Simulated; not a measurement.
CAlGa: results and run times by method

CAlGa has 3 atoms, and is taken here as neutral and with spin multiplicity 1. A run at the CCSDTQ/cc-pVDZ level (59 basis functions) took 94 s, on one NVIDIA H100 GPU and 2 threads of an AMD EPYC 7R13 (Zen 3). Every run below took under five minutes.

Neighbour distances: Ga–Al 2.79 Å, Al–C 1.95 Å. Single points, run with an electronic-structure code.

Method    Basis                    Energy (hartree)  Correlation energy (hartree)  Dipole (D)  Wall time  Hardware                                            Notes
PBE       cc-pVTZ (107 functions)  −2204.74245       –                             –           46 s       1 thread, AMD EPYC 7R13 (Zen 3)                     unrestricted
B97M-V    cc-pVTZ (107 functions)  −2204.78527       –                             –           2.5 min    1 thread, AMD EPYC 7R13 (Zen 3)                     unrestricted
r²SCAN    cc-pVDZ (59 functions)   −2205.06387       –                             5.01        1.9 min    1 thread, AMD EPYC 7R13 (Zen 3)                     unrestricted; also forces
HF        cc-pVTZ (107 functions)  −2202.90426       –                             –           48 s       1 thread, AMD EPYC 7R13 (Zen 3)                     unrestricted
B3LYP     cc-pVTZ (107 functions)  −2205.28897       –                             –           76 s       1 thread, AMD EPYC 7R13 (Zen 3)                     unrestricted
PBE0      cc-pVTZ (107 functions)  −2204.79509       –                             6.01        45 s       1 thread, AMD EPYC 7R13 (Zen 3)                     unrestricted; also forces
ωB97M-V   cc-pVTZ (107 functions)  −2205.07347       –                             6.76        2.3 min    1 thread, AMD EPYC 7R13 (Zen 3)                     unrestricted; also forces
B2PLYP    cc-pVTZ (107 functions)  −2204.64012       –                             –           2.0 min    1 thread, AMD EPYC 7R13 (Zen 3)                     20 frozen orbitals; unrestricted
RPA@PBE   cc-pVTZ (107 functions)  −2203.29110       −0.45484                      –           78 s       1 thread, AMD EPYC 7R13 (Zen 3)                     20 frozen orbitals; unrestricted
CCSD(T)   cc-pVTZ (107 functions)  −2203.13850       −0.29335                      –           79 s       1 thread, AMD EPYC 7R13 (Zen 3)                     20 frozen orbitals; also forces
CCSDT(Q)  cc-pVTZ (107 functions)  −2203.14536       −0.30021                      –           55 s       1 × NVIDIA H100 + 2 threads, AMD EPYC 7R13 (Zen 3)  20 frozen orbitals
CCSDTQ    cc-pVDZ (59 functions)   −2203.02394       −0.26438                      –           94 s       1 × NVIDIA H100 + 2 threads, AMD EPYC 7R13 (Zen 3)  20 frozen orbitals

No ratio to PBE/cc-pVTZ is drawn for the higher levels, because of different hardware or settings or searches for a lower state. ⟨S²⟩ of the unrestricted determinant reaches 2.13, against 0.00 for a pure spin state. CCSDT(Q)/cc-pVTZ lies 6.86 millihartree below CCSD(T)/cc-pVTZ. The T1 diagnostic reaches 0.045, so coupled cluster is less dependable here than usual.

The CCSDTQ/cc-pVDZ run was launched with:
    dft run in.yaml --threads 2 --pin off --events-out ev --progress --plain --max-ram 24576MiB --backend cuda --devices 0, --max-vram 18GiB

Each time is the wall time of a single run on a shared host, where other jobs can slow it. Other jobs may have used the GPU too. The times of the program are those of a development build of December 2026. Unless noted, its times include a search for a lower state from other starts. Results belong to these settings; their convergence is not shown here.
